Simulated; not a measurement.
TiNH2Br3: results and run times by method

TiNH2Br3 (SMILES [NH2][Ti]([Br])([Br])[Br]) has 7 atoms, and is taken here as neutral and with spin multiplicity 3, which need not be its ground state. A run at the PBE0/def2-SVPD level (193 basis functions) finished in 1.9 min, on 2 threads of an Arm Neoverse V2. Every run below took under five minutes.

Neighbour distances: Ti–Br 2.43 to 2.44 Å, Ti–N 1.89 Å, N–H 1.02 Å. Single points, computed with an electronic-structure code. Settings: unrestricted. Each run used 2 threads of an Arm Neoverse V2.

Method     Basis                     Energy (hartree)  Wall time  Notes
r²SCAN-D4  def2-SVP (151 functions)  −8626.87968       27 s       no search from other starts
HF         STO-3G (79 functions)     −8528.88934       33 s

No ratio is drawn from the two times, since the runs differ in settings.

Another geometry was used too. Neighbour distances: Ti–Br 2.33 to 2.34 Å, Ti–N 1.82 Å, N–H 1.02 Å. Single point, computed with an electronic-structure code. Settings: def2-SVPD (193 functions); unrestricted. PBE0 took 1.9 min on 2 threads of an Arm Neoverse V2. Result: energy −8625.79623 hartree.

The PBE0/def2-SVPD run was launched with:
    dft run input.yaml --threads 2 --pin off --max-ram 6090MiB --events-out events.jsonl --progress --plain --runs-dir runs

Times are wall-clock times, each measured once on a host shared with other jobs, which makes it rough. The program was a development build of December 2026, and later builds may differ in speed. Unless noted, its times include a search for a lower state from other starts. Results belong to these settings; their convergence is not shown here.
